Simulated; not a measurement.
# TiSe: results and run times by method

The system is a crystal of composition TiSe. A relaxation of cell and atoms at the HSE06 level (4 atoms, 6×6×4 k mesh) needed 4.7 min, on one NVIDIA H100 GPU and 2 threads of an AMD EPYC 7R13 (Zen 3). Every run below took under ten minutes.

Starting cell: 4 atoms, space group P6_3/mmc, edges of 3.559, 3.559 and 6.220 Å, angles of 90°, 90° and 120°, 17.06 Å³ per atom. Relaxations of cell and atoms, computed with an electronic-structure code. Settings: no spin polarisation.

| Method | Basis | k mesh | Relaxed volume (Å³/atom) | Gap (eV) | Wall time | Hardware | Notes |
| --- | --- | --- | --- | --- | --- | --- | --- |
| PBE | PAW, 420 eV | 9×9×5 | 17.25 | none | 27 s | 1 thread, Intel Xeon at 2.3 GHz |  |
| PBEsol-D4 | PAW, 420 eV | 9×9×5 | 16.22 | none | 32 s | 1 thread, Intel Xeon at 2.3 GHz |  |
| r²SCAN | PAW (an earlier set), 500 eV | 10×10×5 | 17.19 | none | 42 s | 2 threads, Arm Neoverse V1 |  |
| HSE06 | PAW, 420 eV | 6×6×4 | 16.66 | none | 4.7 min | 1 × NVIDIA H100 + 2 threads, AMD EPYC 7R13 (Zen 3) |  |
| PBE0 | PAW, 420 eV | 6×6×4 | 16.60 | none | 5.8 min | 1 × NVIDIA H100 + 2 threads, AMD EPYC 7R13 (Zen 3) | also fields on a grid |

No ratio to PBE is drawn for r²SCAN, HSE06 or PBE0, since the runs differ in hardware and settings.

The r²SCAN run was launched with `dft run input.yaml --threads 2 --pin off --max-ram 5632MiB --backend cpu --events-out ev --progress --plain --runs-dir out`.

Each time is the wall time of a single run on a shared host, where other jobs can slow it. Other jobs may have used the GPU too. The times of the program are those of a development build of December 2026. Results belong to these settings; their convergence is not shown here.
